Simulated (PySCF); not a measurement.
# C6H12O2: results and run times by method

C6H12O2 (SMILES CC(C)CCOC=O) has 20 atoms, and is taken here as neutral and with spin multiplicity 1. An NMR calculation at the PBE0/pcSseg-1 level (196 basis functions) took 77 s in PySCF, on 1 thread of an AMD EPYC. Every run below took under five minutes.

Neighbour distances: C–O 1.20 to 1.43 Å, C–C 1.53 to 1.54 Å, C–H 1.09 to 1.10 Å. NMR calculation, computed with PySCF 2.14.0 (with in-house routines). Settings: pcSseg-1 (196 functions); density fitting. PBE0 took 77 s on 1 thread of an AMD EPYC. Result: mean C shielding 129.7 ppm, mean H shielding 29.38 ppm, HOMO–LUMO gap 8.45 eV.

Another geometry was used too. Neighbour distances: C–O 1.20 to 1.43 Å, C–C 1.51 to 1.53 Å, C–H 1.10 to 1.11 Å. Single point, run with PySCF 2.14.0 (with in-house routines). Settings: ma-def2-SVP (204 functions); density fitting; continuum solvent, dichloromethane. ωB97X-D3(BJ) took 16 s on 1 thread of an Arm Neoverse V1. Result: energy −386.22249 hartree, HOMO–LUMO gap 12.83 eV, dipole 2.51 D.

Each time is the wall time of a single run on a shared host, where other jobs can slow it. Results belong to these settings; their convergence is not shown here.
